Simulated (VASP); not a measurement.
# AuI at 2 levels of theory: results, times and hardware

The system is a crystal of composition AuI. A relaxation of cell and atoms at the r²SCAN level (2 atoms, 9×9×9 k mesh) took 3.5 min in VASP, with 1 MPI rank on an Intel Xeon Platinum 8559C (Emerald Rapids). Every run below took under five minutes.

Starting cell: 2 atoms, space group F-43m, edges of 4.518 Å, angles of 60°, 32.61 Å³ per atom. Relaxations of cell and atoms, computed with VASP 6.6.1. Settings: no spin polarisation. Each run used 1 MPI rank on an Intel Xeon Platinum 8559C (Emerald Rapids).

| Method | Basis | k mesh | Relaxed volume (Å³/atom) | Gap (eV) | Wall time |
| --- | --- | --- | --- | --- | --- |
| PBE | PAW (Au, I), 500 eV | 10×10×10 | 34.62 | none | 70 s |
| r²SCAN | PAW (Au, I), 550 eV | 9×9×9 | 33.60 | none | 3.5 min |

No ratio is drawn from the two times, since the runs differ in settings. The time of r²SCAN includes a first relaxation with PBE, which took 34 s. A busy host probably lengthened the run of PBE.

Each step of the r²SCAN run was launched with `mpirun -np 1 vasp_std > vasp.out`.

Times are wall-clock times, each measured once on a shared host, where other jobs can slow it. The results hold for the settings shown, and need not be converged.
